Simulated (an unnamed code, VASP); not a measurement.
# What r²SCAN cost for V8N8

The system is a slab of composition V8N8. A relaxation of the atoms at the r²SCAN+rVV10 level (16 atoms, 16×12×1 k mesh) took 14 min in the unnamed code, on 4 threads of an Arm Neoverse V2.

Starting cell: 16 atoms, edges of 2.895, 4.094 and 24.132 Å, angles of 90°. Relaxation of the atoms, run with the unnamed code. Settings: plane waves to 500 eV with PAW (an earlier set); a 16×12×1 k mesh; no spin polarisation. r²SCAN+rVV10 took 14 min on 4 threads of an Arm Neoverse V2. Result: no gap.

Another structure of this composition: 16 atoms, edges of 2.880, 4.073 and 25.080 Å, angles of 90°. Single point with forces and stress, computed with VASP 6.6.1. Settings: plane waves to 520 eV with PAW (N, V_sv); a 12×9×1 k mesh; no spin polarisation; PBEsol. Result: no gap, largest force 0.059 eV/Å.

The r²SCAN+rVV10 run was launched with `dft run input.yaml --threads 4 --pin off --max-ram 10240MiB --backend cpu --events-out ev --progress --plain --runs-dir out`.

Times are wall-clock times, each measured once on a shared host, where other jobs can slow it. The times of the unnamed code are those of a development build of December 2026. Results belong to these settings; their convergence is not shown here.
